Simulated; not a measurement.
# What HF and r²SCAN cost for C4H4Mg

C4H4Mg has 9 atoms, and is taken here as neutral and with spin multiplicity 1. A run at the r²SCAN-D4/def2-SVP level (94 basis functions) finished in 6.0 s, on 1 thread of an Intel Xeon at 2.5 GHz (Skylake/Cascade Lake). Every run below took under ten seconds.

Neighbour distances: Mg–C 2.10 to 2.69 Å, C–C 1.21 to 1.41 Å, Mg–H 1.62 Å, C–H 1.06 to 1.09 Å. Single points, run with an electronic-structure code. Hardware for each run: 1 thread of an Intel Xeon at 2.5 GHz (Skylake/Cascade Lake).

| Method | Basis | Energy (hartree) | Wall time | Notes |
| --- | --- | --- | --- | --- |
| r²SCAN-D4 | def2-SVP (94 functions) | −354.47457 | 6.0 s | no search from other starts |
| HF | STO-3G (33 functions) | −348.90942 | 0.90 s |  |

No cost ratio is given, since the runs differ in settings.

The r²SCAN-D4/def2-SVP run was launched with `dft run input.yaml --threads 1 --pin off --max-ram 2610MiB --events-out events.jsonl --progress --plain --runs-dir runs`.

Each time is the wall time of a single run on a shared host, where other jobs can slow it. The times of the program are those of a development build of December 2026. Unless noted, its times include a search for a lower state from other starts. Results belong to these settings; their convergence is not shown here.
